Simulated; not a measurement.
# The cost of calculations on CH4MgO

CH4MgO has 7 atoms, and is taken here with a charge of +1 and with spin multiplicity 2. A run at the CCSD(T)/def2-TZVPP level (150 basis functions) finished in 52 s, on 4 threads of an Arm Neoverse V2. Every run below took under a minute.

Neighbour distances: Mg–O 1.76 Å, Mg–C 2.07 Å, O–H 0.95 Å, C–H 1.09 Å. Single points, computed with an electronic-structure code. Settings: unrestricted. Hardware for each run: 4 threads of an Arm Neoverse V2.

| Method | Basis | Energy (hartree) | Correlation energy (hartree) | Wall time | Notes |
| --- | --- | --- | --- | --- | --- |
| PBE-D4 | def2-TZVPP (150 functions) | −315.29842 | – | 8.5 s |  |
| r²SCAN-D4 | def2-TZVPP (150 functions) | −315.47120 | – | 36 s |  |
| B3LYP-D4 | def2-TZVPP (150 functions) | −315.58310 | – | 22 s |  |
| PBE0-D4 | def2-TZVPP (150 functions) | −315.31257 | – | 14 s |  |
| ωB97M-V | def2-TZVPP (150 functions) | −315.47955 | – | 14 s |  |
| B2PLYP | def2-TZVPP (150 functions) | −315.39506 | – | 3.5 s | 3 frozen orbitals |
| MP2 | def2-QZVPP (297 functions) | −315.11698 | −0.65789 | 24 s | 3 frozen orbitals |
| CCSD(T) | def2-TZVPP (150 functions) | −315.07208 | −0.62890 | 52 s | 3 frozen orbitals |

No ratio to PBE-D4/def2-TZVPP is drawn for the higher levels, because of different settings or searches for a lower state.

The CCSD(T)/def2-TZVPP run was launched with `dft run in.yaml --threads 4 --pin off --events-out ev --progress --plain --max-ram 10444MiB`.

Each time is the wall time of a single run on a shared host, where other jobs can slow it. The program was a development build of December 2026, and later builds may differ in speed. Unless noted, its times include a search for a lower state from other starts. The results hold for the settings shown, and need not be converged.
